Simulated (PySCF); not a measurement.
# The cost of calculations on C7H9NO

C7H9NO (SMILES N#CCC1CCC2OC12) has 18 atoms, and is taken here as neutral and with spin multiplicity 1. A TDDFT calculation at the PBE0/def2-SVPD level (255 basis functions) took 71 s in PySCF, on 1 thread of an Arm Neoverse V1.

Neighbour distances: C–O 1.40 Å, C–N 1.14 Å, C–C 1.44 to 1.54 Å, C–H 1.08 to 1.09 Å. TDDFT calculation with polarisability, computed with PySCF 2.14.0 (with in-house routines). Settings: def2-SVPD (255 functions); density fitting. PBE0 (6 singlets and 2 triplets) took 71 s on 1 thread of an Arm Neoverse V1. Result: lowest singlet excitation 7.23 eV, HOMO–LUMO gap 8.21 eV.

Another geometry was used too. Neighbour distances: C–O 1.41 to 1.42 Å, C–N 1.16 Å, C–C 1.46 to 1.54 Å, C–H 1.10 Å. TDDFT calculation with polarisability, run with PySCF 2.14.0 (with in-house routines). Settings: def2-SVPD (255 functions); density fitting; continuum solvent, tetrahydrofuran. CAM-B3LYP (6 singlets) took 66 s on 1 thread of an Intel Xeon Platinum 8559C (Emerald Rapids). Result: lowest singlet excitation 7.62 eV, HOMO–LUMO gap 10.61 eV.

Each time is the wall time of a single run on a shared host, where other jobs can slow it. Results belong to these settings; their convergence is not shown here.
